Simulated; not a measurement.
# SiH3SCl: results and run times by method

SiH3SCl (SMILES S[SiH2]Cl) has 6 atoms, and is taken here as neutral and with spin multiplicity 3, which need not be its ground state. A run at the B3LYP/6-31G* level (63 basis functions) finished in 15 s, on 1 thread of an Intel Xeon Platinum 8488C (Sapphire Rapids). Every run below took under a minute.

Neighbour distances: Si–Cl 2.05 Å, Si–S 2.12 Å, S–H 1.34 Å, Si–H 1.48 Å. Single points, run with an electronic-structure code. Settings: unrestricted. Each one ran with 1 thread of an Intel Xeon Platinum 8488C (Sapphire Rapids).
- HF (3-21G, 45 functions): 2.4 s; energy −1141.80638 hartree
- B3LYP (6-31G*, 63 functions): 15 s; energy −1149.53115 hartree

No ratio is drawn from the two times, since the runs differ in settings.

The B3LYP/6-31G* run was launched with `dft run input.yaml --threads 1 --pin off --max-ram 2610MiB --events-out events.jsonl --progress --plain --runs-dir runs`.

Times are wall-clock times, each measured once on a shared host, where other jobs can slow it. The times of the program are those of a development build of December 2026. Unless noted, its times include a search for a lower state from other starts. The results hold for the settings shown, and need not be converged.
